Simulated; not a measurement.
# CoZn47O48 at 2 levels of theory: results, times and hardware

The system is a supercell of composition CoZn47O48 with a charge of −1 per cell. A run at the HSE06 level (96 atoms, 1×1×1 shifted k mesh) needed 71 s, on one NVIDIA GB200 GPU and 8 threads of an Arm Neoverse V2.

Cell: 96 atoms, edges of 9.690, 11.189 and 10.429 Å, angles of 90°, 11.78 Å³ per atom. Single point with forces, populations and analysis of states, run with an electronic-structure code. Settings: plane waves to 420 eV with PAW; a 1×1×1 shifted k mesh; no spin polarisation; symmetry off. HSE06 took 71 s on one NVIDIA GB200 GPU and 8 threads of an Arm Neoverse V2. Result: gap 0.48 eV, largest force 0.715 eV/Å.

At one k point in this cell, the results of HSE06 may be off. The forces show that the atoms are well away from equilibrium.

Starting cell: 96 atoms, edges of 9.690, 11.189 and 10.429 Å, angles of 90°, 11.78 Å³ per atom. Its atoms' positions may differ from those above. Relaxation of the atoms, run with an electronic-structure code. Further output: populations. Settings: plane waves to 420 eV with PAW; a 1×1×1 shifted k mesh; spin-polarised; symmetry off. PBEsol took 5.8 s on one NVIDIA GB200 GPU and 8 threads of an Arm Neoverse V2. Result: gap 0.04 eV, net moment 2.24 μB.

The HSE06 run was launched with `dft run in.yaml --threads 8 --pin off --max-ram 118750MiB --runs-dir r --events-out ev --progress --plain --backend cuda --devices 0, --max-vram 170GiB`.

Times are wall-clock times, each measured once on a shared host, where other jobs can slow it. Other jobs may have used the GPU too. The program was a development build of December 2026, and later builds may differ in speed. With spin, its times can include a search for a lower state. Gaps lie between the cell's highest filled and lowest empty level on the k mesh. The results hold for the settings shown, and need not be converged.
